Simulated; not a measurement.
ZrO2 at 4 levels of theory: results, times and hardware

The system is a periodic cell of composition ZrO2. A run at the HSE06 level (30 atoms, 2×2×4 k mesh) took 1.7 min, on one NVIDIA H100 GPU and 4 threads of an AMD EPYC 7R13 (Zen 3).

Cell: 30 atoms, space group P4/n, edges of 8.081, 8.081 and 5.029 Å, angles of 90°, 10.95 Å³ per atom. Single points with forces, stress and bands on a path, run with an electronic-structure code. Settings: no spin polarisation. Each one ran with one NVIDIA H100 GPU and 4 threads of an AMD EPYC 7R13 (Zen 3).

Method  Basis        k mesh  Gap (eV)  Pressure (GPa)  Largest force (eV/Å)  Wall time  Notes
PBE     PAW, 420 eV  4×4×6   3.50      3.9             0.063                 14 s       also fields on a grid
r²SCAN  PAW, 500 eV  4×4×6   3.98      0.0             0.001                 12 s
HSE06   PAW, 420 eV  2×2×4   5.06      −2.9            0.100                 1.7 min
PBE0    PAW, 420 eV  2×2×4   5.82      −2.8            0.095                 2.1 min

No ratio to PBE is drawn for r²SCAN, HSE06 or PBE0, since the runs differ in settings.

Starting cell: 30 atoms, space group P4/n, edges of 8.131, 8.131 and 5.060 Å, angles of 90°, 11.15 Å³ per atom. Relaxation of cell and atoms, run with an electronic-structure code. Further output: fields on a grid. Settings: plane waves to 500 eV with PAW; a 4×4×4 k mesh; no spin polarisation. r²SCAN took 34 s on one NVIDIA H100 GPU and 4 threads of an AMD EPYC 7R13 (Zen 3). Result: relaxed volume 10.95 Å³/atom, gap 3.98 eV.

Each time is the wall time of a single run on a host shared with other jobs, which makes it rough. Other jobs may have used the GPU too. The times of the program are those of a development build of December 2026. Gaps are read on the k mesh, which can miss the band edges. Results belong to these settings; their convergence is not shown here.
